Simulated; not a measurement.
# The cost of calculations on InAlNH3F

InAlNH3F (SMILES [F][AlH][NH][InH]) has 7 atoms, and is taken here as neutral and with spin multiplicity 2. A run at the r²SCAN-D4/def2-SVP level (87 basis functions) needed 4.2 s, on 2 threads of an Arm Neoverse V2.

Neighbour distances include: In–N 2.22 Å, Al–F 1.66 Å, Al–N 1.77 Å, In–H 2.14 Å. Single points, computed with an electronic-structure code. Settings: unrestricted. Hardware for each run: 2 threads of an Arm Neoverse V2.
- r²SCAN-D4 (def2-SVP, 87 functions; no search from other starts; core potential): 4.2 s; energy −588.78607 hartree
- HF (STO-3G, 49 functions): 1.1 s; energy −6075.39055 hartree

No cost ratio is given, since the runs differ in settings.

The r²SCAN-D4/def2-SVP run was launched with `dft run input.yaml --threads 2 --pin off --max-ram 4350MiB --events-out events.jsonl --progress --plain --runs-dir runs`.

Times are wall-clock times, each measured once on a shared host, where other jobs can slow it. The times of the program are those of a development build of December 2026. Unless noted, its times include a search for a lower state from other starts. The results hold for the settings shown, and need not be converged.
